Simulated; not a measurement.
# Sr33O31 at 2 levels of theory: results, times and hardware

The system is a supercell of composition Sr33O31 with a charge of +3 per cell. A run at the HSE06 level (64 atoms, 1×1×1 shifted k mesh) finished in 48 s, on one NVIDIA GB300 GPU and 8 threads of an Arm Neoverse V2.

Cell: 64 atoms, edges of 10.245 Å, angles of 90°, 16.80 Å³ per atom. Single point with forces, populations and analysis of states, computed with an electronic-structure code. Settings: plane waves to 420 eV with PAW; a 1×1×1 shifted k mesh; spin-polarised; symmetry off. HSE06 took 48 s on one NVIDIA GB300 GPU and 8 threads of an Arm Neoverse V2. Result: gap 2.05 eV, largest force 0.086 eV/Å, net moment 1.00 μB.

Starting cell: 64 atoms, edges of 10.245 Å, angles of 90°, 16.80 Å³ per atom. Its atoms' positions may differ from those above. Relaxation of the atoms, computed with an electronic-structure code. Further output: populations. Settings: plane waves to 420 eV with PAW; a 1×1×1 shifted k mesh; spin-polarised; symmetry off. PBEsol took 34 s on one NVIDIA GB300 GPU and 8 threads of an Arm Neoverse V2. Result: gap 1.26 eV, net moment 1.00 μB.

The HSE06 run was launched with `dft run in.yaml --threads 8 --pin off --max-ram 118750MiB --runs-dir r --events-out ev --progress --plain --backend cuda --devices 0,`.

Times are wall-clock times, each measured once on a shared host, where other jobs can slow it. Other jobs may have used the GPU too. The program was a development build of December 2026, and later builds may differ in speed. With spin, its times can include a search for a lower state. Gaps lie between the cell's highest filled and lowest empty level on the k mesh. Results belong to these settings; their convergence is not shown here.
